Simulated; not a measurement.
# CH3AlInN at 3 levels of theory: results, times and hardware

CH3AlInN has 7 atoms, and is taken here as neutral and with spin multiplicity 1. A run at the CCSD(T)/def2-SVP level (87 basis functions) finished in 18 s, on 1 thread of an Intel Xeon at 2.5 GHz (Skylake/Cascade Lake). Every run below took under a minute.

Neighbour distances: In–Al 2.94 Å, Al–N 1.89 Å, C–N 1.18 Å, Al–H 1.57 to 1.67 Å. Single points, computed with an electronic-structure code. Settings: core potential. Each run used 1 thread of an Intel Xeon at 2.5 GHz (Skylake/Cascade Lake).

| Method | Basis | Energy (hartree) | Correlation energy (hartree) | HOMO–LUMO gap (eV) | Dipole (D) | Wall time | Notes |
| --- | --- | --- | --- | --- | --- | --- | --- |
| PBE0 | def2-TZVPD (200 functions) | −527.05258 | – | 6.04 | 4.67 | 26 s | also forces |
| MP2 | def2-TZVPP (196 functions) | −525.96482 | −0.69437 | – | – | 20 s | 11 frozen orbitals |
| CCSD(T) | def2-SVP (87 functions) | −525.54018 | −0.47060 | – | – | 18 s | 11 frozen orbitals |

No ratio to PBE0/def2-TZVPD is drawn for MP2/def2-TZVPP or CCSD(T)/def2-SVP, since the runs differ in settings.

The CCSD(T)/def2-SVP run was launched with `dft run input.yaml --threads 1 --pin off --max-ram 2610MiB --events-out events.jsonl --progress --plain --runs-dir runs`.

Each time is the wall time of a single run on a shared host, where other jobs can slow it. The program was a development build of December 2026, and later builds may differ in speed. Unless noted, its times include a search for a lower state from other starts. Results belong to these settings; their convergence is not shown here.
